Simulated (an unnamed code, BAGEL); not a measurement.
# Timings for C2H7Si: HF, CCSD(T) and more

C2H7Si has 10 atoms, and is taken here with a charge of +1 and with spin multiplicity 1. A run at the CCSD(T)/def2-TZVP level (141 basis functions) took 37 s in the unnamed code, on 1 thread of an Intel Xeon at 2.5 GHz (Skylake/Cascade Lake).

Neighbour distances: Si–C 1.88 Å, C–C 1.53 Å, Si–H 1.49 Å, C–H 1.09 Å. Single points, computed with BAGEL 1.2.2. Settings: cc-pVDZ (81 functions); density fitting with qzvpp-jkfit. Each run used 1 thread of an Intel Xeon at 2.5 GHz (Skylake/Cascade Lake).

| Method | Energy (hartree) | HOMO–LUMO gap (eV) | Wall time |
| --- | --- | --- | --- |
| HF | −368.42084 | 10.80 | 2.3 s |
| B3LYP | −369.58862 | 3.98 | 17 s |
| PBE0 | −369.34096 | 4.41 | 17 s |

No ratio to HF is drawn for B3LYP or PBE0, because of a very short run.

Another geometry was used too. Neighbour distances: Si–C 1.82 Å, C–C 1.53 Å, Si–H 1.48 Å, C–H 1.10 to 1.12 Å. Single point, run with the unnamed code. Settings: def2-TZVP (141 functions). CCSD(T) (7 frozen orbitals) took 37 s on 1 thread of an Intel Xeon at 2.5 GHz (Skylake/Cascade Lake). Result: energy −368.98727 hartree, correlation energy −0.49698 hartree.

The CCSD(T)/def2-TZVP run was launched with `dft run input.yaml --threads 1 --pin off --max-ram 2610MiB --events-out events.jsonl --progress --plain --runs-dir runs`.

Times are wall-clock times, each measured once on a shared host, where other jobs can slow it. The times of the unnamed code are those of a development build of December 2026. Unless noted, its times include a search for a lower state from other starts. The results hold for the settings shown, and need not be converged.
